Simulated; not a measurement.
# Be2CoO3 at 2 levels of theory: results, times and hardware

The system is a crystal of composition Be2CoO3. A run at the r²SCAN level (6 atoms, 12×12×4 k mesh) finished in 5.1 min, on 1 thread of an Arm Neoverse V2.

Cell: 6 atoms, space group P4mm, edges of 2.540, 2.540 and 10.269 Å, angles of 90°, 11.04 Å³ per atom. Single points with forces, stress and populations, run with an electronic-structure code. Settings: a 12×12×4 k mesh; spin-polarised. Each run used 1 thread of an Arm Neoverse V2.
- PBE (plane waves to 420 eV with PAW; also bands on a path, DOS, Bader charges and fields on a grid): 3.0 min; no gap, pressure 0.0 GPa, net moment 1.34 μB
- r²SCAN (plane waves to 500 eV with PAW): 5.1 min; no gap, pressure 1.9 GPa, net moment 2.42 μB

No cost ratio is given, since the runs differ in settings.

The r²SCAN run was launched with `dft run input.yaml --threads 1 --pin off --max-ram 2560MiB --backend cpu --events-out ev --progress --plain --runs-dir out`.

Times are wall-clock times, each measured once on a host shared with other jobs, which makes it rough. The program was a development build of December 2026, and later builds may differ in speed. With spin, its times can include a search for a lower state. Some runs may not have reached the lowest state. The results hold for the settings shown, and need not be converged.
